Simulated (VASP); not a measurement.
# How long does r²SCAN take for TcRh?

The system is a crystal of composition TcRh. A relaxation of cell and atoms at the r²SCAN level (4 atoms, 7×7×7 k mesh) finished in 12 min in VASP, with 1 MPI rank on an AMD EPYC (Zen 5).

Starting cell: 4 atoms, space group P4/mmm, edges of 3.898, 3.776 and 3.776 Å, angles of 90°, 13.90 Å³ per atom. Relaxation of cell and atoms, run with VASP 6.6.1. Settings: plane waves to 550 eV with PAW (Rh_pv, Tc_pv); a 7×7×7 k mesh; no spin polarisation. r²SCAN took 12 min with 1 MPI rank on an AMD EPYC (Zen 5). Result: relaxed volume 13.93 Å³/atom, no gap.

The time of r²SCAN includes a first relaxation with PBE, which took 4.4 min.

Starting cell: 4 atoms, space group P4/mmm, edges of 3.825 Å, angles of 90°, 13.99 Å³ per atom. Relaxation of cell and atoms, computed with VASP 6.6.1. Settings: plane waves to 600 eV with PAW (Rh_pv, Tc_pv); a 7×7×7 k mesh; no spin polarisation. PBEsol took 6.5 min with 1 MPI rank on an Intel Xeon Platinum 8259CL (Cascade Lake). Result: relaxed volume 13.67 Å³/atom, no gap.

Each step of the r²SCAN run was launched with `mpirun -np 1 vasp_std > vasp.out`.

Each time is the wall time of a single run on a host shared with other jobs, which makes it rough. The results hold for the settings shown, and need not be converged.
